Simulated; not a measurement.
# What PBE and CCSDT(Q) cost for CuGe

CuGe has 2 atoms, and is taken here with a charge of +1 and with spin multiplicity 3, which need not be its ground state. A run at the CCSDT(Q)/def2-SVP level (63 basis functions) needed 2.5 min, on 1 thread of an Arm Neoverse V2.

Neighbour distances: Cu–Ge 2.41 Å. Single points, computed with an electronic-structure code.

| Method | Basis | Energy (hartree) | Correlation energy (hartree) | Wall time | Hardware | Notes |
| --- | --- | --- | --- | --- | --- | --- |
| PBE | def2-SVP (63 functions) | −3716.12912 | – | 12 s | 1 thread, Arm Neoverse V2 | unrestricted |
| B97M-V | def2-SVP (63 functions) | −3715.95959 | – | 45 s | 1 thread, Arm Neoverse V2 | unrestricted |
| r²SCAN | def2-SVP (63 functions) | −3716.66744 | – | 34 s | 1 thread, Arm Neoverse V2 | unrestricted; also forces |
| HF | def2-SVP (63 functions) | −3713.55007 | – | 7.5 s | 1 thread, Arm Neoverse V2 | unrestricted |
| B3LYP | def2-SVP (63 functions) | −3716.78461 | – | 5.5 s | 1 thread, Arm Neoverse V2 | unrestricted |
| r²SCANh | def2-SVP (63 functions) | −3716.64146 | – | 8.5 s | 1 thread, Arm Neoverse V2 | unrestricted |
| ωB97M-V | def2-SVP (63 functions) | −3716.49482 | – | 19 s | 1 thread, Arm Neoverse V2 | unrestricted; also forces |
| B2PLYP | def2-SVP (63 functions) | −3715.94656 | – | 6.0 s | 1 thread, Arm Neoverse V2 | 23 frozen orbitals; unrestricted |
| RPA@PBE | def2-SVP (63 functions) | −3713.96465 | −0.47046 | 15 s | 1 thread, Arm Neoverse V2 | 23 frozen orbitals; unrestricted |
| CCSD(T) | def2-SVP (63 functions) | −3713.87375 | −0.32368 | 75 s | 1 thread, Arm Neoverse V2 | 23 frozen orbitals; unrestricted; also forces |
| CCSD(T) | def2-TZVPP (112 functions) | −3714.53954 | −0.50236 | 13 s | 1 × NVIDIA H100 + 2 threads, AMD EPYC 7R13 (Zen 3) | 23 frozen orbitals; restricted open-shell |
| BCCD(T) | def2-SVP (63 functions) | −3713.87552 | −0.32546 | 75 s | 1 thread, Arm Neoverse V2 | 23 frozen orbitals; unrestricted |
| CCSDT(Q) | def2-SVP (63 functions) | −3713.87182 | −0.32175 | 2.5 min | 1 thread, Arm Neoverse V2 | 23 frozen orbitals; unrestricted |

No ratio to PBE/def2-SVP is drawn for the higher levels, because of different hardware or settings or searches for a lower state. CCSDT(Q)/def2-SVP lies 1.93 millihartree above CCSD(T)/def2-SVP.

The CCSDT(Q)/def2-SVP run was launched with `dft run in.yaml --threads 1 --pin off --events-out ev --progress --plain --max-ram 2393MiB`.

Times are wall-clock times, each measured once on a shared host, where other jobs can slow it. Other jobs may have used the GPU too. The times of the program are those of a development build of December 2026. Unless noted, its times include a search for a lower state from other starts. The results hold for the settings shown, and need not be converged.
